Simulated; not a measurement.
# C5H9AlO4 at 2 levels of theory: results, times and hardware

C5H9AlO4 has 19 atoms, and is taken here with a charge of +1 and with spin multiplicity 2. A run at the ωB97X/cc-pVTZ level (430 basis functions) took 16 s, on one NVIDIA H100 GPU and 4 threads of an AMD EPYC 7R13 (Zen 3).

Neighbour distances include: Al–O 1.70 to 1.82 Å, C–O 1.27 Å, C–C 1.39 to 1.49 Å, O–H 0.95 Å. Single points, run with an electronic-structure code. Settings: unrestricted. Each one ran with one NVIDIA H100 GPU and 4 threads of an AMD EPYC 7R13 (Zen 3).
- RPBE (ANO-RCC-VTZP, 430 functions): 27 s; energy −740.10642 hartree
- ωB97X (cc-pVTZ, 430 functions; density fitting): 16 s; energy −739.22372 hartree

No cost ratio is given, since the runs differ in settings.

The ωB97X/cc-pVTZ run was launched with `dft run in.yaml --threads 4 --pin off --events-out ev --progress --plain --max-ram 46080MiB --backend cuda --devices 0, --max-vram 37GiB`.

Each time is the wall time of a single run on a host shared with other jobs, which makes it rough. Other jobs may have used the GPU too. The program was a development build of December 2026, and later builds may differ in speed. Unless noted, its times include a search for a lower state from other starts. Results belong to these settings; their convergence is not shown here.
